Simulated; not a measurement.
# What PBEsol and HSE06 cost for In2Si22O48

The system is a supercell of composition In2Si22O48 with a charge of −1 per cell. A run at the HSE06 level (72 atoms, 1×1×1 shifted k mesh) took 15 min, on 7 threads of an Arm Neoverse V2.

Starting cell: 72 atoms, edges of 9.902, 9.902 and 10.886 Å, angles of 90°, 90° and 120°, 12.84 Å³ per atom. Relaxation of the atoms, computed with an electronic-structure code. Further output: populations. Settings: plane waves to 420 eV with PAW; a 1×1×1 shifted k mesh; spin-polarised; symmetry off. PBEsol took 5.4 min on 7 threads of an Arm Neoverse V2. Result: gap 0.17 eV, net moment 1.00 μB.

Cell: 72 atoms, edges of 9.902, 9.902 and 10.886 Å, angles of 90°, 90° and 120°, 12.84 Å³ per atom. Its atoms' positions may differ from those above. Single point with forces, populations and analysis of states, run with an electronic-structure code. Settings: plane waves to 420 eV with PAW; a 1×1×1 shifted k mesh; spin-polarised; symmetry off. HSE06 took 15 min on 7 threads of an Arm Neoverse V2. Result: gap 2.38 eV, largest force 1.072 eV/Å, net moment 1.00 μB.

The forces show that the atoms are well away from equilibrium.

The HSE06 run was launched with `dft run in.yaml --threads 7 --pin off --max-ram 26600MiB --runs-dir r --events-out ev --progress --plain`.

Times are wall-clock times, each measured once on a host shared with other jobs, which makes it rough. The program was a development build of December 2026, and later builds may differ in speed. With spin, its times can include a search for a lower state. Gaps lie between the cell's highest filled and lowest empty level on the k mesh. The 1×1×1 mesh is coarse, and a denser one would cost more. The results hold for the settings shown, and need not be converged.
